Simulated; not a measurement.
C7H9N at 2 levels of theory: results, times and hardware

C7H9N (SMILES Cc1cccnc1C) has 17 atoms, and is taken here as neutral and with spin multiplicity 3, which need not be its ground state. A run at the BCCD(T)/def2-SVPD level (232 basis functions) needed 6.1 min, on one NVIDIA H100 GPU and 2 threads of an AMD EPYC 7R13 (Zen 3).

Neighbour distances: C–N 1.33 Å, C–C 1.38 to 1.50 Å, C–H 1.08 to 1.09 Å. Single point, computed with an electronic-structure code. Settings: def2-SVPD (232 functions); unrestricted. BCCD(T) (8 frozen orbitals) took 6.1 min on one NVIDIA H100 GPU and 2 threads of an AMD EPYC 7R13 (Zen 3). Result: energy −325.63110 hartree, correlation energy −1.20886 hartree.

⟨S²⟩ of the unrestricted determinant reaches 2.34, against 2.00 for a pure spin state.

Another geometry was used too. Neighbour distances: C–N 1.33 Å, C–C 1.39 to 1.50 Å, C–H 1.08 to 1.09 Å. Single point with forces, run with an electronic-structure code. Settings: def2-TZVP (302 functions); unrestricted. B3LYP-D4 took 1.8 min on 4 threads of an Intel Xeon at 2.5 GHz (Skylake/Cascade Lake). Result: energy −326.91526 hartree, dipole 2.21 D.

The BCCD(T)/def2-SVPD run was launched with:
    dft run in.yaml --threads 2 --pin off --events-out ev --progress --plain --max-ram 31744MiB --backend cuda --devices 0, --max-vram 18GiB

Each time is the wall time of a single run on a shared host, where other jobs can slow it. Other jobs may have used the GPU too. The times of the program are those of a development build of December 2026. Unless noted, its times include a search for a lower state from other starts. Results belong to these settings; their convergence is not shown here.
